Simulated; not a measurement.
# What PBE and r²SCAN cost for YbTl

The system is a crystal of composition YbTl. A run at the r²SCAN level (2 atoms, 12×12×10 k mesh) finished in 36 s, on 1 thread of an Intel Xeon at 2.7 GHz.

Cell: 2 atoms, space group P-6m2, edges of 3.787, 3.787 and 5.006 Å, angles of 90°, 90° and 120°, 31.09 Å³ per atom. Single points with forces and stress, run with an electronic-structure code. Settings: a 12×12×10 k mesh; no spin polarisation. Hardware for each run: 1 thread of an Intel Xeon at 2.7 GHz.
- PBE (plane waves to 420 eV with PAW; also bands on a path, DOS, Bader charges, populations and fields on a grid): 46 s; no gap, pressure 0.0 GPa
- r²SCAN (plane waves to 500 eV with PAW): 36 s; no gap, pressure −1.4 GPa

No cost ratio is given, since the runs differ in settings.

The r²SCAN run was launched with `dft run input.yaml --threads 1 --pin off --max-ram 2560MiB --backend cpu --events-out ev --progress --plain --runs-dir out`.

Times are wall-clock times, each measured once on a shared host, where other jobs can slow it. The times of the program are those of a development build of December 2026. The results hold for the settings shown, and need not be converged.
